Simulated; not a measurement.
# CH6FNSSi: results and run times by method

CH6FNSSi (SMILES NC(F)([SiH3])S) has 11 atoms, and is taken here as neutral and with spin multiplicity 3, which need not be its ground state. A run at the CCSD(T)/cc-pVDZ level (108 basis functions) took 5.2 min, on 1 thread of an Arm Neoverse V1. Every run below took under ten minutes.

Neighbour distances include: C–S 1.83 Å, Si–C 1.91 Å, C–F 1.42 Å, C–N 1.40 Å. Single points, computed with an electronic-structure code. Settings: unrestricted. Each run used 1 thread of an Arm Neoverse V1.

| Method | Basis | Energy (hartree) | Correlation energy (hartree) | Wall time | Notes |
| --- | --- | --- | --- | --- | --- |
| BLYP | cc-pVDZ (108 functions) | −883.72723 | – | 29 s |  |
| PBE | cc-pVDZ (108 functions) | −883.25980 | – | 28 s |  |
| HF | cc-pVDZ (108 functions) | −881.50812 | – | 17 s |  |
| B3LYP | 6-31G* (95 functions) | −883.77837 | – | 29 s |  |
| MP2 | cc-pVDZ (108 functions) | −882.22847 | −0.72035 | 16 s | 13 frozen orbitals |
| CCSD(T) | cc-pVDZ (108 functions) | −882.31016 | −0.80205 | 5.2 min | 13 frozen orbitals |

No ratio to PBE/cc-pVDZ is drawn for B3LYP/6-31G*, MP2/cc-pVDZ or CCSD(T)/cc-pVDZ, because of different settings or searches for a lower state. MP2/cc-pVDZ gives 90 % of the correlation energy of CCSD(T)/cc-pVDZ.

The CCSD(T)/cc-pVDZ run was launched with `dft run molecule.yaml --threads 1 --pin off --max-ram 2610MiB --events-out events.jsonl --progress --plain --runs-dir runs`.

Each time is the wall time of a single run on a shared host, where other jobs can slow it. The times of the program are those of a development build of December 2026. Unless noted, its times include a search for a lower state from other starts. The results hold for the settings shown, and need not be converged.
